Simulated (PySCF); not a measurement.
C4H11NOSSi: results and run times by method

C4H11NOSSi (SMILES CS[SiH2]C(=O)N(C)C) has 19 atoms, and is taken here as neutral and with spin multiplicity 1. An NMR calculation at the PBE0/pcSseg-1 level (205 basis functions) finished in 27 s in PySCF, on 1 thread of an Intel Xeon 6975P-C (Granite Rapids). Every run below took under a minute.

Neighbour distances include: Si–S 2.15 Å, C–S 1.82 Å, Si–C 1.93 Å, C–O 1.22 Å. NMR calculations, computed with PySCF 2.14.0 (with in-house routines). Settings: pcSseg-1 (205 functions); density fitting. Hardware for each run: 1 thread of an Intel Xeon 6975P-C (Granite Rapids).

Method  Mean C shielding (ppm)  Mean H shielding (ppm)  HOMO–LUMO gap (eV)  Wall time  Notes
PBE0    119.4                   28.22                   6.56                27 s       also field gradients
WP04    105.1                   28.68                   5.64                24 s

No ratio is drawn from the two times, since the runs differ in settings.

Each time is the wall time of a single run on a host shared with other jobs, which makes it rough. The results hold for the settings shown, and need not be converged.
